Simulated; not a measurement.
# TaN2H6ClF2: results and run times by method

TaN2H6ClF2 has 12 atoms, and is taken here as neutral and with spin multiplicity 1. A geometry optimisation at the B3LYP-D4/def2-SVP level (136 basis functions) took 26 s, on 4 threads of an Arm Neoverse V2. Every run below took under five minutes.

Neighbour distances at the start include: Ta–Cl 2.44 Å, Ta–F 1.90 to 1.91 Å, Ta–N 1.95 to 1.99 Å, N–H 1.02 Å. No bond of normal length joins TaN2H4ClF2 and H2, which come within 2.58 Å. Geometry optimisation, computed with an electronic-structure code. Settings: def2-SVP (136 functions); core potential. B3LYP-D4 took 26 s on 4 threads of an Arm Neoverse V2. Result: energy −829.93433 hartree, dipole 3.57 D.

Neighbour distances at the start include: Ta–Cl 2.36 Å, Ta–F 1.89 to 1.93 Å, Ta–N 2.02 to 2.10 Å, N–H 1.02 to 1.03 Å. No bond of normal length joins TaN2H4ClF2 and H2, which come within 2.27 Å. Geometry optimisation, run with an electronic-structure code. Settings: def2-SVP (136 functions); core potential. BLYP-D4 took 71 s on 4 threads of an Arm Neoverse V1. Result: energy −829.82507 hartree, dipole 3.47 D.

The B3LYP-D4 run was launched with `dft run input.yaml --threads 4 --pin off --max-ram 5120MiB --backend cpu --events-out ev --progress --plain --runs-dir out`.

Each time is the wall time of a single run on a host shared with other jobs, which makes it rough. The times of the program are those of a development build of December 2026. Unless noted, its times include a search for a lower state from other starts. The results hold for the settings shown, and need not be converged.
